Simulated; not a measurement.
# BeAl32P32 at 2 levels of theory: results, times and hardware

The system is a supercell of composition BeAl32P32 with a charge of −1 per cell. A run at the HSE06 level (65 atoms, 1×1×1 shifted k mesh) needed 33 s, on one NVIDIA GB300 GPU and 8 threads of an Arm Neoverse V2.

Cell: 65 atoms, edges of 10.940 Å, angles of 90°, 20.14 Å³ per atom. Single point with forces, populations and analysis of states, computed with an electronic-structure code. Settings: plane waves to 420 eV with PAW; a 1×1×1 shifted k mesh; spin-polarised; symmetry off. HSE06 took 33 s on one NVIDIA GB300 GPU and 8 threads of an Arm Neoverse V2. Result: largest force 0.166 eV/Å.

At one k point in this cell, the results of HSE06 may be off.

Starting cell: 65 atoms, edges of 10.940 Å, angles of 90°, 20.14 Å³ per atom. Its atoms' positions may differ from those above. Relaxation of the atoms, run with an electronic-structure code. Further output: populations. Settings: plane waves to 420 eV with PAW; a 1×1×1 shifted k mesh; spin-polarised; symmetry off. PBEsol took 24 s on one NVIDIA GB300 GPU and 8 threads of an Arm Neoverse V2. Result: gap 0.14 eV, net moment 1.00 μB.

The HSE06 run was launched with `dft run in.yaml --threads 8 --pin off --max-ram 118750MiB --runs-dir r --events-out ev --progress --plain --backend cuda --devices 0,`.

Times are wall-clock times, each measured once on a shared host, where other jobs can slow it. Other jobs may have used the GPU too. The program was a development build of December 2026, and later builds may differ in speed. With spin, its times can include a search for a lower state. Gaps lie between the cell's highest filled and lowest empty level on the k mesh. Some runs may not have reached the lowest state. The results hold for the settings shown, and need not be converged.
